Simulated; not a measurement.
# In3F9: results and run times by method

In3F9 has 12 atoms, and is taken here as neutral and with spin multiplicity 1. A run at the RPA@PBE/def2-SVP level (204 basis functions) finished in 12 s, on 4 threads of an Arm Neoverse V2, building on an earlier run. Every run below took under a minute.

Neighbour distances: In–In 3.10 to 3.40 Å, In–F 1.93 to 2.42 Å. Single points, run with an electronic-structure code. Settings: no search from other starts; core potential; started from an earlier run. Each run used 4 threads of an Arm Neoverse V2.

| Method | Basis | Energy (hartree) | Correlation energy (hartree) | HOMO–LUMO gap (eV) | Wall time | Notes |
| --- | --- | --- | --- | --- | --- | --- |
| PBE-D4 | def2-SVP (204 functions) | −1467.79669 | – | 3.35 | 3.6 s |  |
| r²SCAN-D4 | def2-TZVP (429 functions) | −1469.65245 | – | 4.27 | 20 s |  |
| PBE0-D4 | def2-SVP (204 functions) | −1467.77743 | – | 6.25 | 6.5 s |  |
| MP2 | def2-SVP (204 functions) | −1464.16708 | −1.96340 | – | 7.0 s | 21 frozen orbitals |
| RPA@PBE | def2-SVP (204 functions) | −1464.86920 | −2.88438 | – | 12 s | 21 frozen orbitals |

No ratio to PBE-D4/def2-SVP is drawn for the higher levels, because of different settings or a start from an earlier run.

The RPA@PBE/def2-SVP run was launched with `dft run in.yaml --threads 4 --pin off --events-out ev --progress --plain --max-ram 6963MiB`.

Times are wall-clock times, each measured once on a host shared with other jobs, which makes it rough. The program was a development build of December 2026, and later builds may differ in speed. Results belong to these settings; their convergence is not shown here.
